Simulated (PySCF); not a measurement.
# Timings for C9H11Cl: B3LYP and PBE0

C9H11Cl (SMILES C#CC1CCC12CC(Cl)C2) has 21 atoms, and is taken here as neutral and with spin multiplicity 1. An NMR calculation at the PBE0/pcSseg-1 level (232 basis functions) needed 42 s in PySCF, on 1 thread of an Arm Neoverse V2. Every run below took under a minute.

Neighbour distances: C–Cl 1.78 Å, C–C 1.20 to 1.55 Å, C–H 1.05 to 1.09 Å. NMR calculation with field gradients, computed with PySCF 2.14.0 (with in-house routines). Settings: pcSseg-1 (232 functions); density fitting. PBE0 took 42 s on 1 thread of an Arm Neoverse V2. Result: mean C shielding 136.9 ppm, mean H shielding 29.24 ppm, HOMO–LUMO gap 8.34 eV.

Another geometry was used too. Neighbour distances: C–Cl 1.77 Å, C–C 1.20 to 1.55 Å, C–H 1.06 to 1.10 Å. NMR calculation, run with PySCF 2.14.0 (with in-house routines). Settings: pcSseg-1 (232 functions); density fitting. B3LYP took 52 s on 1 thread of an Arm Neoverse V2. Result: mean C shielding 130.0 ppm, mean H shielding 29.24 ppm, HOMO–LUMO gap 7.81 eV.

Each time is the wall time of a single run on a host shared with other jobs, which makes it rough. Results belong to these settings; their convergence is not shown here.
